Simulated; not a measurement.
# The cost of calculations on CH6BLiOS

CH6BLiOS (SMILES BS.[Li][O]C) has 11 atoms, and is taken here as neutral and with spin multiplicity 1. A run at the RPA@PBE/pcseg-1 level (99 basis functions) took 14 s, on 1 thread of an Intel Xeon at 2.5 GHz (Skylake/Cascade Lake).

Neighbour distances include: B–S 1.74 Å, C–O 1.39 Å, Li–O 1.60 Å, S–H 1.37 Å. No bond of normal length joins CH3LiO and BH3S, which come within 1.65 Å. Single points, run with an electronic-structure code. Hardware for each run: 1 thread of an Intel Xeon at 2.5 GHz (Skylake/Cascade Lake).

| Method | Basis | Energy (hartree) | Correlation energy (hartree) | Wall time | Notes |
| --- | --- | --- | --- | --- | --- |
| PBE | aug-pcseg-1 (163 functions) | −547.12501 | – | 12 s |  |
| SVWN5 | aug-pcseg-1 (163 functions) | −544.78085 | – | 6.9 s |  |
| B97M-V | aug-pcseg-1 (163 functions) | −547.38922 | – | 41 s |  |
| B3LYP | aug-pcseg-1 (163 functions) | −547.54126 | – | 14 s |  |
| ωB97X-V | aug-pcseg-1 (163 functions) | −547.38773 | – | 52 s |  |
| B2PLYP | aug-pcseg-1 (163 functions) | −547.19870 | – | 27 s | 8 frozen orbitals |
| RPA@PBE | pcseg-1 (99 functions) | −546.75721 | −0.95136 | 14 s | 8 frozen orbitals |

On like hardware and at like settings, B97M-V/aug-pcseg-1 took about 3.5 times as long as PBE/aug-pcseg-1, B3LYP/aug-pcseg-1 about 1.2 times and B2PLYP/aug-pcseg-1 about 2.3 times. No ratio to PBE/aug-pcseg-1 is drawn for RPA@PBE/pcseg-1, since the runs differ in settings.

The RPA@PBE/pcseg-1 run was launched with `dft run in.yaml --threads 1 --pin off --max-ram 2610MiB --events-out events.jsonl --progress --plain --runs-dir runs`.

Times are wall-clock times, each measured once on a host shared with other jobs, which makes it rough. The times of the program are those of a development build of December 2026. Unless noted, its times include a search for a lower state from other starts. Results belong to these settings; their convergence is not shown here.
